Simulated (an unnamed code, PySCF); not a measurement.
# CClF: results and run times by method

CClF (SMILES F[C]Cl) has 3 atoms, and is taken here as neutral and with spin multiplicity 1. A run at the full CI/STO-3G level (19 basis functions) took 0.38 s in the unnamed code, on 1 thread of an Intel Xeon Platinum 8488C (Sapphire Rapids).

Neighbour distances: C–Cl 1.64 Å, C–F 1.33 Å. Single points, run with the unnamed code. Settings: STO-3G (19 functions). Hardware for each run: 1 thread of an Intel Xeon Platinum 8488C (Sapphire Rapids).

| Method | Energy (hartree) | Correlation energy (hartree) | Wall time | Notes |
| --- | --- | --- | --- | --- |
| PBE | −590.73703 | – | 0.54 s |  |
| SVWN5 | −588.54944 | – | 0.34 s |  |
| r²SCAN | −591.03069 | – | 1.5 s |  |
| HF | −589.87964 | – | 0.10 s |  |
| B3LYP | −591.06086 | – | 0.54 s |  |
| PBE0 | −590.82226 | – | 0.52 s |  |
| ωB97M-V | −591.13526 | – | 6.0 s |  |
| B2PLYP | −590.74667 | – | 0.66 s | 7 frozen orbitals |
| MP2 | −589.95723 | −0.07758 | 0.10 s | 7 frozen orbitals |
| RPA@PBE | −590.04585 | −0.19927 | 0.81 s | 7 frozen orbitals |
| CCSD(T) | −589.98423 | −0.10458 | 0.18 s | 7 frozen orbitals |
| CCSDT | −589.98534 | −0.10570 | 0.34 s | 7 frozen orbitals |
| CCSDT(Q) | −589.98562 | −0.10597 | 0.65 s | 7 frozen orbitals |
| CCSDTQ | −589.98550 | −0.10585 | 13 s | 7 frozen orbitals |
| full CI | −589.98543 | – | 0.38 s | 7 frozen orbitals |

At the same numerical settings on the same kind of machine, ωB97M-V took about 4.0 times as long as r²SCAN. No ratio to r²SCAN is drawn for the other higher levels, because of different settings or a very short run. CCSDTQ lies 1.27 millihartree below CCSD(T).

The geometry is the same as above. Single points, run with PySCF 2.14.0. Settings: STO-6G (19 functions). Hardware for each run: 1 thread of an Arm Neoverse V1.

| Method | Energy (hartree) | Correlation energy (hartree) | HOMO–LUMO gap (eV) | Dipole (D) | Notes |
| --- | --- | --- | --- | --- | --- |
| PBE | −595.47423 | – | 1.32 | 1.61 |  |
| r²SCAN | −595.77270 | – | 1.88 | 1.52 |  |
| B3LYP | −595.79876 | – | 3.69 | 1.50 |  |
| B2PLYP | −595.47231 | – | – | – | 7 frozen orbitals |
| MP2 | −594.66044 | −0.07751 | – | – | 7 frozen orbitals |
| CISD | −594.67905 | −0.09612 | – | – | 7 frozen orbitals |
| CCSD(T) | −594.68780 | −0.10487 | – | – | 7 frozen orbitals |
| CCSDTQ | −594.68912 | −0.10619 | – | – | 7 frozen orbitals |

CCSDTQ lies 1.32 millihartree below CCSD(T).

The full CI/STO-3G run was launched with `dft run run.yaml --threads 1 --pin off --max-ram 2610MiB --events-out events.jsonl --progress --plain --runs-dir runs`.

Times are wall-clock times, each measured once on a host shared with other jobs, which makes it rough. The unnamed code was a development build of December 2026, and later builds may differ in speed. Unless noted, its times include a search for a lower state from other starts. Results belong to these settings; their convergence is not shown here.
